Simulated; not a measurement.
# Timings for CH6AlCuN: HF and r²SCAN

CH6AlCuN (SMILES C[NH2+][Al+][CuH-]) has 10 atoms, and is taken here with a charge of +1 and with spin multiplicity 1. A run at the r²SCAN-D4/def2-SVP level (107 basis functions) finished in 2.0 s, on 2 threads of an Intel Xeon Platinum 8259CL (Cascade Lake).

Neighbour distances include: Cu–Al 2.30 Å, Al–N 2.03 Å, C–N 1.49 Å, Cu–H 1.52 Å. Single points, run with an electronic-structure code. Each one ran with 2 threads of an Intel Xeon Platinum 8259CL (Cascade Lake).

| Method | Basis | Energy (hartree) | HOMO–LUMO gap (eV) | Wall time | Notes |
| --- | --- | --- | --- | --- | --- |
| r²SCAN-D4 | def2-SVP (107 functions) | −1978.65846 | 1.37 | 2.0 s | no search from other starts |
| HF | STO-3G (43 functions) | −1953.78514 | – | 3.3 s |  |

No ratio is drawn from the two times, since the runs differ in settings.

The r²SCAN-D4/def2-SVP run was launched with `dft run input.yaml --threads 2 --pin off --max-ram 4350MiB --events-out events.jsonl --progress --plain --runs-dir runs`.

Each time is the wall time of a single run on a shared host, where other jobs can slow it. The times of the program are those of a development build of December 2026. Unless noted, its times include a search for a lower state from other starts. The results hold for the settings shown, and need not be converged.
